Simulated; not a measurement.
# How long does HSE06 take for Mg63WSi32?

The system is a supercell of composition Mg63WSi32 with a charge of +1 per cell. A run at the HSE06 level (96 atoms, 1×1×1 shifted k mesh) finished in 93 s, on one NVIDIA GB200 GPU and 8 threads of an Arm Neoverse V2. Every run below took under five minutes.

Cell: 96 atoms, edges of 12.649 Å, angles of 90°, 21.08 Å³ per atom. Single point with forces, populations and analysis of states, computed with an electronic-structure code. Settings: plane waves to 420 eV with PAW; a 1×1×1 shifted k mesh; spin-polarised; symmetry off; total moment held. HSE06 took 93 s on one NVIDIA GB200 GPU and 8 threads of an Arm Neoverse V2. Result: largest force 0.301 eV/Å.

At one k point in this cell, the results of HSE06 may be off.

Starting cell: 96 atoms, edges of 12.649 Å, angles of 90°, 21.08 Å³ per atom. Its atoms' positions may differ from those above. Relaxation of the atoms, computed with an electronic-structure code. Further output: populations. Settings: plane waves to 420 eV with PAW; a 1×1×1 shifted k mesh; spin-polarised; symmetry off. PBEsol took 9.6 s on one NVIDIA GB200 GPU and 8 threads of an Arm Neoverse V2. Result: gap 0.14 eV, net moment 3.00 μB.

The HSE06 run was launched with `dft run in.yaml --threads 8 --pin off --max-ram 118750MiB --runs-dir r --events-out ev --progress --plain --backend cuda --devices 0, --max-vram 170GiB`.

Times are wall-clock times, each measured once on a host shared with other jobs, which makes it rough. Other jobs may have used the GPU too. The times of the program are those of a development build of December 2026. With spin, its times can include a search for a lower state. Gaps lie between the cell's highest filled and lowest empty level on the k mesh. Results belong to these settings; their convergence is not shown here.
